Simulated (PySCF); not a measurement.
# How long does PBE0 take for CH4NNa?

CH4NNa has 7 atoms, and is taken here as neutral and with spin multiplicity 1. A run at the PBE0-D3(BJ)/ma-def2-TZVP level (130 basis functions) took 3.4 s in PySCF, on 1 thread of an Arm Neoverse N1. Every run below took under a minute.

Neighbour distances include: Na–N 2.42 Å, Na–C 2.27 Å, C–N 1.50 Å, N–H 1.02 to 1.03 Å. Single points, computed with PySCF 2.14.0 (with in-house routines). Settings: ma-def2-TZVP (130 functions); density fitting. Each one ran with 1 thread of an Arm Neoverse N1.
- LDA: 6.3 s; energy −255.86848 hartree, HOMO–LUMO gap 1.32 eV, dipole 4.33 D
- M06-L: 15 s; energy −257.51883 hartree, HOMO–LUMO gap 1.65 eV, dipole 5.68 D
- HF: 1.0 s; energy −256.46935 hartree, HOMO–LUMO gap 6.08 eV, dipole 5.78 D
- CAM-B3LYP-D3(BJ): 4.1 s; energy −257.48723 hartree, HOMO–LUMO gap 4.39 eV, dipole 5.08 D
- PBE0-D3(BJ): 3.4 s; energy −257.32726 hartree, HOMO–LUMO gap 2.64 eV, dipole 4.96 D
- ωB97X-D3(BJ): 4.4 s; energy −257.59940 hartree, HOMO–LUMO gap 5.86 eV, dipole 5.40 D

On like hardware and at like settings, PBE0-D3(BJ) took about 0.53 times as long as LDA. A ratio under one can come from fewer iterations or a quieter host. No ratio to LDA is drawn for M06-L, since the runs differ in settings.

Times are wall-clock times, each measured once on a shared host, where other jobs can slow it. Results belong to these settings; their convergence is not shown here.
